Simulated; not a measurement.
# Timings for CH2LiS: PBE, B3LYP and more

CH2LiS (SMILES [Li][S][CH2-]) has 5 atoms, and is taken here with a charge of −1 and with spin multiplicity 1. A run at the B3LYP-D4/def2-TZVPPD level (144 basis functions) needed 3.3 s, on 2 threads of an Arm Neoverse V1.

Neighbour distances: C–S 1.69 Å, Li–S 2.40 Å, C–H 1.09 Å. Single points, computed with an electronic-structure code. Settings: def2-TZVPPD (144 functions). Each one ran with 2 threads of an Arm Neoverse V1.
- PBE-D4: 3.4 s; energy −444.78892 hartree
- r²SCAN-D4: 6.5 s; energy −444.96939 hartree
- B3LYP-D4: 3.3 s; energy −445.06029 hartree
- PBE0-D4: 1.8 s; energy −444.81553 hartree, HOMO–LUMO gap 1.09 eV
- ωB97M-V: 7.0 s; energy −444.95385 hartree

With matching settings and hardware, r²SCAN-D4 took about 1.9 times as long as PBE-D4, and ωB97M-V about 2.1 times. The highest filled level lies above zero in at least one run, where the extra charge is then held only by the finite basis.

The B3LYP-D4 run was launched with `dft run in.yaml --threads 2 --pin off --events-out ev --progress --plain --max-ram 4352MiB`.

Each time is the wall time of a single run on a shared host, where other jobs can slow it. The program was a development build of December 2026, and later builds may differ in speed. Unless noted, its times include a search for a lower state from other starts. Results belong to these settings; their convergence is not shown here.
